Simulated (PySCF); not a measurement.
How long does PBE0 take for C8H13BSi?

C8H13BSi has 23 atoms, and is taken here as neutral and with spin multiplicity 1. A run at the PBE0/def2-SVP level (209 basis functions) took 29 s in PySCF, on 1 thread of an Intel Xeon Platinum 8259CL (Cascade Lake). Every run below took under five minutes.

Neighbour distances include: Si–C 1.94 Å, B–Si 1.97 Å, C–C 1.20 to 1.54 Å, B–C 1.63 to 1.94 Å. NMR calculation, computed with PySCF 2.14.0 (with in-house routines). Settings: pcSseg-1 (242 functions); density fitting; continuum solvent, tetrahydrofuran. mPW1PW91 took 71 s on 1 thread of an Intel Xeon Platinum 8259CL (Cascade Lake). Result: mean C shielding 124.7 ppm, mean H shielding 29.23 ppm, HOMO–LUMO gap 6.57 eV.

The geometry is the same as above. Single point, computed with PySCF 2.14.0 (with in-house routines). Settings: def2-SVP (209 functions); density fitting; continuum solvent, tetrahydrofuran. PBE0 took 29 s on 1 thread of an Intel Xeon Platinum 8259CL (Cascade Lake). Result: energy −626.05192 hartree, HOMO–LUMO gap 6.56 eV, dipole 3.55 D.

Each time is the wall time of a single run on a shared host, where other jobs can slow it. The results hold for the settings shown, and need not be converged.
